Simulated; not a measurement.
# The cost of calculations on W16H

The system is a supercell of composition W16H. A run at the r²SCAN level (17 atoms, 3×3×3 k mesh) finished in 15 s, on 4 threads of an Intel Xeon Platinum 8488C (Sapphire Rapids). Every run below took under a minute.

Cell: 17 atoms, edges of 6.368 Å, angles of 90°, 15.19 Å³ per atom. Single points with forces, run with an electronic-structure code. Settings: a 3×3×3 k mesh; no spin polarisation. Each one ran with 4 threads of an Intel Xeon Platinum 8488C (Sapphire Rapids).

| Method | Basis | Gap (eV) | Largest force (eV/Å) | Wall time |
| --- | --- | --- | --- | --- |
| LDA | PAW, 420 eV | none | 0.107 | 6.9 s |
| PBEsol | PAW, 420 eV | none | 0.044 | 8.0 s |
| r²SCAN | PAW, 500 eV | none | 0.082 | 15 s |

No ratio to LDA is drawn for r²SCAN, since the runs differ in settings.

The r²SCAN run was launched with `dft run input.yaml --threads 4 --pin off --max-ram 9420MiB --backend cpu --events-out ev --progress --plain --runs-dir out`.

Times are wall-clock times, each measured once on a host shared with other jobs, which makes it rough. The times of the program are those of a development build of December 2026. The results hold for the settings shown, and need not be converged.
